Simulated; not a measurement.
# KHg2 at 2 levels of theory: results, times and hardware

The system is a crystal of composition KHg2. A run at the r²SCAN level (12 atoms, 6×6×4 k mesh) needed 70 s, on 1 thread of an Intel Xeon Platinum 8488C (Sapphire Rapids).

Cell: 12 atoms, space group P6_3/mmc, edges of 6.504, 6.504 and 10.646 Å, angles of 90°, 90° and 120°, 32.50 Å³ per atom. Single points with forces and stress, run with an electronic-structure code. Settings: no spin polarisation. Each one ran with 1 thread of an Intel Xeon Platinum 8488C (Sapphire Rapids).

| Method | Basis | k mesh | Gap (eV) | Pressure (GPa) | Largest force (eV/Å) | Wall time |
| --- | --- | --- | --- | --- | --- | --- |
| PBE | PAW, 420 eV | 6×6×2 | none | 0.1 | 0.033 | 23 s |
| r²SCAN | PAW, 500 eV | 6×6×4 | none | −1.1 | 0.009 | 70 s |

No cost ratio is given, since the runs differ in settings.

The r²SCAN run was launched with `dft run input.yaml --threads 1 --pin off --max-ram 2560MiB --backend cpu --events-out ev --progress --plain --runs-dir out`.

Times are wall-clock times, each measured once on a host shared with other jobs, which makes it rough. The times of the program are those of a development build of December 2026. The results hold for the settings shown, and need not be converged.
